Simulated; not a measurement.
# CH5SSi: results and run times by method

CH5SSi has 8 atoms, and is taken here with a charge of −1 and with spin multiplicity 1. A run at the CCSD(T)/def2-TZVPPD level (221 basis functions) finished in 71 s, on 2 threads of an Arm Neoverse V1. Every run below took under five minutes.

Neighbour distances: Si–C 1.70 Å, S–H 1.35 Å, Si–H 1.47 to 1.50 Å, C–H 1.09 Å. No bond of normal length joins CH4Si and HS, which come within 2.94 Å. Single points, run with an electronic-structure code. Settings: def2-TZVPPD (221 functions). Each one ran with 2 threads of an Arm Neoverse V1.

| Method | Energy (hartree) | Correlation energy (hartree) | HOMO–LUMO gap (eV) | Wall time | Notes |
| --- | --- | --- | --- | --- | --- |
| PBE-D4 | −728.43376 | – | – | 4.3 s |  |
| r²SCAN-D4 | −728.72726 | – | – | 8.5 s |  |
| B3LYP-D4 | −728.86984 | – | – | 4.4 s |  |
| PBE0-D4 | −728.49578 | – | 2.83 | 4.1 s |  |
| ωB97M-V | −728.73231 | – | – | 13 s |  |
| CCSD(T) | −727.80027 | −0.57371 | – | 71 s | 11 frozen orbitals |

With matching settings and hardware, r²SCAN-D4 took about 2.0 times as long as PBE-D4, ωB97M-V about 3.0 times and CCSD(T) about 16 times.

The CCSD(T) run was launched with `dft run in.yaml --threads 2 --pin off --events-out ev --progress --plain --max-ram 4352MiB`.

Each time is the wall time of a single run on a shared host, where other jobs can slow it. The program was a development build of December 2026, and later builds may differ in speed. Unless noted, its times include a search for a lower state from other starts. Results belong to these settings; their convergence is not shown here.
